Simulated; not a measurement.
How long does MP2 take for B6P4F6?

B6P4F6 has 16 atoms, and is taken here as neutral and with spin multiplicity 1. A run at the MP2/def2-SVP level (240 basis functions) needed 8.0 s, on 4 threads of an AMD EPYC 7B13 (Zen 3), building on an earlier run. Every run below took under a minute.

Neighbour distances: B–P 1.93 to 1.97 Å, B–F 1.34 Å. Single points, computed with an electronic-structure code. Settings: no search from other starts. Hardware for each run: 4 threads of an AMD EPYC 7B13 (Zen 3).

Method     Basis                      Energy (hartree)  Correlation energy (hartree)  HOMO–LUMO gap (eV)  Dipole (D)  Wall time  Notes
PBE-D4     def2-TZVP (520 functions)  −2112.93419       –                             1.63                –           13 s       started from an earlier run
r²SCAN-D4  def2-TZVP (520 functions)  −2113.88970       –                             1.95                1.04        25 s       started from an earlier run; also forces
HF         6-31G (160 functions)      −2107.56167       –                             9.04                –           2.5 s
B3LYP-D4   6-31G (160 functions)      −2113.68120       –                             3.11                –           4.6 s
PBE0-D4    def2-TZVP (520 functions)  −2113.05499       –                             3.42                –           32 s       started from an earlier run
MP2        def2-SVP (240 functions)   −2109.04116       −2.03874                      –                   –           8.0 s      32 frozen orbitals; started from an earlier run

With matching settings and hardware, B3LYP-D4/6-31G took about 1.9 times as long as HF/6-31G. No ratio to HF/6-31G is drawn for PBE0-D4/def2-TZVP or MP2/def2-SVP, since the runs differ in settings.

The MP2/def2-SVP run was launched with:
    dft run in.yaml --threads 4 --pin off --events-out ev --progress --plain --max-ram 6963MiB

Times are wall-clock times, each measured once on a shared host, where other jobs can slow it. The times of the program are those of a development build of December 2026. Results belong to these settings; their convergence is not shown here.
